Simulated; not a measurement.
# C2H3Si at 4 levels of theory: results, times and hardware

C2H3Si (SMILES C#[Si][CH2+]) has 6 atoms, and is taken here with a charge of +1 and with spin multiplicity 1. A run at the PBE0-D4/def2-TZVPP level (146 basis functions) needed 7.5 s, on 2 threads of an AMD EPYC. Every run below took under a minute.

Neighbour distances: Si–C 1.70 to 1.74 Å, C–H 1.09 to 1.12 Å. The geometry need not be a minimum. Single points with forces, run with an electronic-structure code. Settings: def2-TZVPP (146 functions). Each one ran with 2 threads of an AMD EPYC.
- PBE-D4: 9.0 s; energy −366.78156 hartree
- r²SCAN-D4: 9.0 s; energy −366.94789 hartree
- PBE0-D4: 7.5 s; energy −366.79731 hartree, HOMO–LUMO gap 2.40 eV
- ωB97M-V: 31 s; energy −366.95642 hartree

With matching settings and hardware, r²SCAN-D4 took about as long as PBE-D4, and ωB97M-V about 3.4 times as long.

The PBE0-D4 run was launched with `dft run in.yaml --threads 2 --pin off --events-out ev --progress --plain --max-ram 3481MiB`.

Times are wall-clock times, each measured once on a host shared with other jobs, which makes it rough. The times of the program are those of a development build of December 2026. Unless noted, its times include a search for a lower state from other starts. The results hold for the settings shown, and need not be converged.
